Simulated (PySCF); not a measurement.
# C8H10Si at 2 levels of theory: results, times and hardware

C8H10Si (SMILES [SiH3]Cc1ccc2c(c1)C2) has 19 atoms, and is taken here as neutral and with spin multiplicity 1. An NMR calculation at the PBE0/pcSseg-1 level (210 basis functions) needed 67 s in PySCF, on 1 thread of an Arm Neoverse N1. Every run below took under five minutes.

Neighbour distances: Si–C 1.90 Å, C–C 1.35 to 1.50 Å, Si–H 1.49 to 1.50 Å, C–H 1.09 to 1.10 Å. NMR calculations, computed with PySCF 2.14.0 (with in-house routines). Settings: pcSseg-1 (210 functions); density fitting. Each one ran with 1 thread of an Arm Neoverse N1.
- PBE0 (continuum solvent, acetone; also field gradients): 67 s; mean C shielding 81.7 ppm, mean H shielding 26.70 ppm, HOMO–LUMO gap 6.11 eV
- ωB97X-D: 79 s; mean C shielding 81.0 ppm, mean H shielding 26.97 ppm, HOMO–LUMO gap 9.55 eV

No ratio is drawn from the two times, since the runs differ in settings.

Times are wall-clock times, each measured once on a host shared with other jobs, which makes it rough. Results belong to these settings; their convergence is not shown here.
